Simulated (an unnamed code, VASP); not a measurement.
# How long does r²SCAN take for WZnO4?

The system is a periodic cell of composition WZnO4. A relaxation of cell and atoms at the r²SCAN+rVV10 level (6 atoms, 6×6×6 k mesh) needed 34 s in the unnamed code, on 2 threads of an AMD EPYC 9R45 (Zen 5).

Starting cell: 6 atoms, edges of 6.020 Å, angles of 120.1°, 120.1° and 89.8°, 25.67 Å³ per atom. Relaxation of cell and atoms, computed with the unnamed code. Settings: plane waves to 500 eV with PAW; a 6×6×6 k mesh; no spin polarisation. r²SCAN+rVV10 took 34 s on 2 threads of an AMD EPYC 9R45 (Zen 5). Result: relaxed volume 25.60 Å³/atom, gap 5.54 eV.

Starting cell: 6 atoms, edges of 5.941, 5.992 and 5.934 Å, angles of 120.6°, 119.9° and 89.7°, 24.76 Å³ per atom. Relaxation of cell and atoms, computed with VASP 6.6.1. Settings: plane waves to 600 eV with PAW (O, W_sv, Zn); a 4×4×4 k mesh; no spin polarisation; PBEsol, with 1 MPI rank on an Intel Xeon (Emerald Rapids). Result: relaxed volume 25.87 Å³/atom, gap 5.08 eV.

The r²SCAN+rVV10 run was launched with `dft run input.yaml --threads 2 --pin off --max-ram 2211MiB --backend cpu --events-out ev --progress --plain --runs-dir out`.

Times are wall-clock times, each measured once on a shared host, where other jobs can slow it. The times of the unnamed code are those of a development build of December 2026. Gaps are read on the k mesh, which can miss the band edges. Results belong to these settings; their convergence is not shown here.
